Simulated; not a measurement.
AlBSiH5: results and run times by method

AlBSiH5 has 8 atoms, and is taken here as neutral and with spin multiplicity 2. A geometry optimisation at the PBE0-D4/def2-TZVP level (135 basis functions) took 44 s, on 2 threads of an Arm Neoverse V1. Every run below took under a minute.

Neighbour distances at the start include: Al–Si 2.83 Å, B–Si 2.01 Å, Al–B 2.12 Å, Si–H 1.50 to 1.55 Å. Geometry optimisation, run with an electronic-structure code. Settings: def2-TZVP (135 functions); unrestricted. PBE0-D4 took 44 s on 2 threads of an Arm Neoverse V1. Result: energy −559.46675 hartree, dipole 1.97 D.

Neighbour distances at the start include: Al–Si 2.63 Å, B–Si 1.98 Å, Al–B 1.99 Å, Si–H 1.49 to 1.58 Å. Geometry optimisation, computed with an electronic-structure code. Settings: def2-SVP (75 functions); unrestricted. PBE-D4 took 23 s on 2 threads of an Arm Neoverse V1. Result: energy −559.18940 hartree, dipole 1.52 D.

The PBE0-D4/def2-TZVP run was launched with:
    dft run in.yaml --threads 2 --pin off --events-out ev --progress --plain --max-ram 4352MiB

Times are wall-clock times, each measured once on a shared host, where other jobs can slow it. The program was a development build of December 2026, and later builds may differ in speed. Unless noted, its times include a search for a lower state from other starts. The results hold for the settings shown, and need not be converged.
